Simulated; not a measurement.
# How long does BHLYP take for AlHOF3?

AlHOF3 has 6 atoms, and is taken here as neutral and with spin multiplicity 2. A geometry optimisation at the BHLYP-D4/def2-SVP level (79 basis functions) finished in 50 s, on 2 threads of an AMD EPYC 7R43 (Zen 3). Every run below took under a minute.

Neighbour distances at the start: Al–F 1.64 to 2.06 Å, Al–O 1.67 Å, O–H 0.95 Å. Geometry optimisation, run with an electronic-structure code. Settings: def2-SVP (79 functions); unrestricted. BHLYP-D4 took 50 s on 2 threads of an AMD EPYC 7R43 (Zen 3). Result: energy −617.38347 hartree, dipole 2.52 D.

Neighbour distances at the start: Al–F 1.70 to 1.72 Å, Al–O 1.92 Å, O–H 0.99 Å. Geometry optimisation, run with an electronic-structure code. Settings: cc-pVDZ (79 functions); unrestricted. BLYP-D4 took 18 s on 2 threads of an Arm Neoverse V1. Result: energy −617.92887 hartree, dipole 2.99 D.

The BHLYP-D4/def2-SVP run was launched with `dft run input.yaml --threads 2 --pin off --max-ram 3072MiB --backend cpu --events-out ev --progress --plain --runs-dir out`.

Each time is the wall time of a single run on a host shared with other jobs, which makes it rough. The program was a development build of December 2026, and later builds may differ in speed. Unless noted, its times include a search for a lower state from other starts. The results hold for the settings shown, and need not be converged.
